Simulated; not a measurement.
# The cost of calculations on Cr3B4

The system is a crystal of composition Cr3B4. A run at the r²SCAN level (7 atoms, 12×12×4 k mesh) finished in 7.0 min, on 1 thread of an Intel Xeon at 2.7 GHz.

Cell: 7 atoms, space group P6/mmm, edges of 2.961, 2.961 and 7.833 Å, angles of 90°, 90° and 120°, 8.50 Å³ per atom. Single points with forces, stress and populations, run with an electronic-structure code. Settings: a 12×12×4 k mesh; spin-polarised. Hardware for each run: 1 thread of an Intel Xeon at 2.7 GHz.

| Method | Basis | Gap (eV) | Pressure (GPa) | Largest force (eV/Å) | Net moment (μB) | Wall time | Notes |
| --- | --- | --- | --- | --- | --- | --- | --- |
| PBE | PAW, 420 eV | none | 0.0 | 0.006 | 0.06 | 3.6 min | also bands on a path, DOS and Bader charges |
| r²SCAN | PAW, 500 eV | none | 4.0 | 0.728 | 0.67 | 7.0 min |  |

No ratio is drawn from the two times, since the runs differ in settings.

The r²SCAN run was launched with `dft run input.yaml --threads 1 --pin off --max-ram 2560MiB --backend cpu --events-out ev --progress --plain --runs-dir out`.

Times are wall-clock times, each measured once on a host shared with other jobs, which makes it rough. The times of the program are those of a development build of December 2026. With spin, its times can include a search for a lower state. Some runs may not have reached the lowest state. Results belong to these settings; their convergence is not shown here.
